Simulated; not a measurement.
# Mg4H14S4: results and run times by method

Mg4H14S4 has 22 atoms, and is taken here with a charge of −1 and with spin multiplicity 2. A run at the HSE06-D4/def2-SVP level (214 basis functions) needed 30 s, on 4 threads of an Arm Neoverse V2, building on an earlier run. Every run below took under a minute.

Neighbour distances: Mg–S 2.56 to 2.91 Å, Mg–Mg 3.14 to 3.43 Å, S–H 1.35 to 1.36 Å, Mg–H 1.71 to 1.93 Å. Single points, run with an electronic-structure code. Settings: def2-SVP (214 functions); unrestricted; no search from other starts. Each one ran with 4 threads of an Arm Neoverse V2.
- PBE-D4 (started from an earlier run): 28 s; energy −2399.53816 hartree
- HSE06-D4 (started from an earlier run): 30 s; energy −2399.70450 hartree
- PBE0-D4: 39 s; energy −2399.75955 hartree

No ratio to PBE-D4 is drawn for HSE06-D4 or PBE0-D4, because of different settings or a start from an earlier run. The highest filled level lies above zero in at least one run, where the extra charge is then held only by the finite basis.

The HSE06-D4 run was launched with `dft run in.yaml --threads 4 --pin off --events-out ev --progress --plain --max-ram 4787MiB`.

Times are wall-clock times, each measured once on a host shared with other jobs, which makes it rough. The times of the program are those of a development build of December 2026. Results belong to these settings; their convergence is not shown here.
